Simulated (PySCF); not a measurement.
# How long does CCSD(T) take for C4H4BrN?

C4H4BrN (SMILES Brc1ccc[nH]1) has 10 atoms, and is taken here as neutral and with spin multiplicity 1. A run at the CCSD(T)/cc-pVDZ level (117 basis functions) took 4.5 min in PySCF, on 1 thread of an Arm Neoverse V1.

Neighbour distances include: C–Br 1.86 Å, C–N 1.36 to 1.37 Å, C–C 1.37 to 1.42 Å, N–H 1.00 Å. Single points, run with PySCF 2.14.0.

| Method | Basis | Energy (hartree) | Correlation energy (hartree) | HOMO–LUMO gap (eV) | Dipole (D) | Wall time | Hardware | Notes |
| --- | --- | --- | --- | --- | --- | --- | --- | --- |
| PBE | cc-pVDZ (117 functions) | −2783.06280 | – | 4.47 | 1.82 | 50 s | 1 thread, Arm Neoverse V1 |  |
| SVWN5 | cc-pVDZ (117 functions) | −2778.30686 | – | 4.45 | 1.85 | 30 s | 1 thread, Arm Neoverse V1 |  |
| TPSS | cc-pVDZ (117 functions) | −2783.65827 | – | 4.64 | 1.85 | 94 s | 1 thread, Arm Neoverse V1 |  |
| HF | def2-SVP (122 functions) | −2780.17270 | – | 12.61 | 1.89 | 41 s | 1 thread, Intel Xeon at 2.5 GHz (Skylake/Cascade Lake) | also forces |
| B3LYP | 6-31G* (118 functions) | −2783.44375 | – | 5.92 | 1.88 | 2.1 min | 1 thread, Intel Xeon at 2.5 GHz (Skylake/Cascade Lake) | Cartesian functions; also forces |
| PBE0 | def2-SVP (122 functions) | −2782.72308 | – | 6.69 | 1.83 | 1.9 min | 1 thread, Intel Xeon at 2.5 GHz (Skylake/Cascade Lake) | also forces |
| MP2 | pcseg-1 (117 functions) | −2781.06317 | −0.81693 | – | – | 1.8 min | 1 thread, Intel Xeon at 2.5 GHz (Skylake/Cascade Lake) | 14 frozen orbitals; also forces |
| CCSD(T) | cc-pVDZ (117 functions) | −2781.51229 | −0.88491 | – | – | 4.5 min | 1 thread, Arm Neoverse V1 | 14 frozen orbitals |

At the same numerical settings on the same kind of machine, TPSS/cc-pVDZ took about 1.9 times as long as PBE/cc-pVDZ, and CCSD(T)/cc-pVDZ about 5.4 times. No ratio to PBE/cc-pVDZ is drawn for B3LYP/6-31G*, PBE0/def2-SVP or MP2/pcseg-1, since the runs differ in hardware and settings.

The CCSD(T)/cc-pVDZ run was launched with `OMP_NUM_THREADS=1 python run.py`.

Times are wall-clock times, each measured once on a host shared with other jobs, which makes it rough. Results belong to these settings; their convergence is not shown here.
